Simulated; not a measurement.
# Hf3O6: results and run times by method

Hf3O6 has 9 atoms, and is taken here with a charge of −1 and with spin multiplicity 2. A run at the PBE0-D4/def2-TZVP level (306 basis functions) finished in 15 s, on 4 threads of an Intel Xeon 6975P-C (Granite Rapids). Every run below took under a minute.

Neighbour distances: Hf–Hf 3.65 to 3.66 Å, Hf–O 1.79 to 1.98 Å. Single points, computed with an electronic-structure code. Settings: def2-TZVP (306 functions); unrestricted; no search from other starts; core potential. Each one ran with 4 threads of an Intel Xeon 6975P-C (Granite Rapids).

| Method | Energy (hartree) | Wall time | Notes |
| --- | --- | --- | --- |
| PBE-D4 | −595.77749 | 5.5 s | started from an earlier run |
| r²SCAN-D4 | −596.00699 | 14 s | started from an earlier run |
| PBE0-D4 | −595.60980 | 15 s |  |

No ratio to PBE-D4 is drawn for r²SCAN-D4 or PBE0-D4, because of different settings or a start from an earlier run.

The PBE0-D4 run was launched with `dft run in.yaml --threads 4 --pin off --events-out ev --progress --plain --max-ram 6963MiB`.

Times are wall-clock times, each measured once on a host shared with other jobs, which makes it rough. The program was a development build of December 2026, and later builds may differ in speed. The results hold for the settings shown, and need not be converged.
